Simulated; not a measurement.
# What PBE and PBE0 cost for C21H12N8S6

C21H12N8S6 (SMILES CN(C)c1ncc(-c2ncc(-c3ncc(-c4ncc(-c5ncc(-c6ncc(C#N)s6)s5)s4)s3)s2)s1) has 47 atoms, and is taken here as neutral and with spin multiplicity 3, which need not be its ground state. A run at the PBE0-D4/def2-SVP level (574 basis functions) finished in 11 s, on one NVIDIA H100 GPU and 2 threads of an AMD EPYC 7R13 (Zen 3). Every run below took under a minute.

Neighbour distances: C–S 1.75 to 1.78 Å, C–N 1.18 to 1.45 Å, C–C 1.39 to 1.44 Å, C–H 1.10 to 1.12 Å. Single points, run with an electronic-structure code. Settings: def2-SVP (574 functions); unrestricted; no search from other starts; density fitting. Each one ran with one NVIDIA H100 GPU and 2 threads of an AMD EPYC 7R13 (Zen 3).
- PBE-D4 (started from an earlier run): 8.0 s; energy −3630.54708 hartree
- PBE0-D4: 11 s; energy −3630.72190 hartree

No cost ratio is given, since the runs differ in settings.

The PBE0-D4 run was launched with `dft run in.yaml --threads 2 --pin off --events-out ev --progress --plain --max-ram 22528MiB --backend cuda --devices 0, --max-vram 18GiB`.

Each time is the wall time of a single run on a host shared with other jobs, which makes it rough. Other jobs may have used the GPU too. The times of the program are those of a development build of December 2026. Results belong to these settings; their convergence is not shown here.
